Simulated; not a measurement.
# What PBE and PBE0 cost for C2H3AuClN

C2H3AuClN has 8 atoms, and is taken here with a charge of −1 and with spin multiplicity 2. A run at the PBE0-D4/def2-TZVPD level (227 basis functions) needed 50 s, on 4 threads of an Arm Neoverse V1, building on an earlier run.

Neighbour distances: Au–Cl 2.27 Å, Au–C 1.91 Å, C–N 1.17 to 1.41 Å, C–H 1.10 Å. Single points, run with an electronic-structure code. Settings: def2-TZVPD (227 functions); unrestricted; no search from other starts; core potential; started from an earlier run. Hardware for each run: 4 threads of an Arm Neoverse V1.
- PBE-D4: 25 s; energy −728.51707 hartree
- r²SCAN-D4: 90 s; energy −728.76980 hartree
- PBE0-D4: 50 s; energy −728.50220 hartree

No ratio to PBE-D4 is drawn for r²SCAN-D4 or PBE0-D4, because of a start from an earlier run. The highest filled level lies above zero in at least one run, where the extra charge is then held only by the finite basis.

The PBE0-D4 run was launched with `dft run in.yaml --threads 4 --pin off --events-out ev --progress --plain --max-ram 3916MiB`.

Times are wall-clock times, each measured once on a shared host, where other jobs can slow it. The times of the program are those of a development build of December 2026. Results belong to these settings; their convergence is not shown here.
